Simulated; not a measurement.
# How long does r²SCAN take for CHAgFSi?

CHAgFSi (SMILES F[SiH]=[C][Ag]) has 5 atoms, and is taken here as neutral and with spin multiplicity 2. A run at the r²SCAN-D4/def2-SVP level (82 basis functions) needed 11 s, on 1 thread of an Intel Xeon at 2.5 GHz (Skylake/Cascade Lake). Every run below took under a minute.

Neighbour distances: Ag–C 2.02 Å, Si–F 1.62 Å, Si–C 1.77 Å, Si–H 1.46 Å. Single points, run with an electronic-structure code. Settings: unrestricted. Each run used 1 thread of an Intel Xeon at 2.5 GHz (Skylake/Cascade Lake).
- r²SCAN-D4 (def2-SVP, 82 functions; no search from other starts; core potential): 11 s; energy −574.65703 hartree
- HF (STO-3G, 47 functions): 53 s; energy −5568.05656 hartree

No ratio is drawn from the two times, since the runs differ in settings. ⟨S²⟩ of the unrestricted determinant reaches 2.27, against 0.75 for a pure spin state.

The r²SCAN-D4/def2-SVP run was launched with `dft run input.yaml --threads 1 --pin off --max-ram 2610MiB --events-out events.jsonl --progress --plain --runs-dir runs`.

Each time is the wall time of a single run on a host shared with other jobs, which makes it rough. The program was a development build of December 2026, and later builds may differ in speed. Unless noted, its times include a search for a lower state from other starts. Results belong to these settings; their convergence is not shown here.
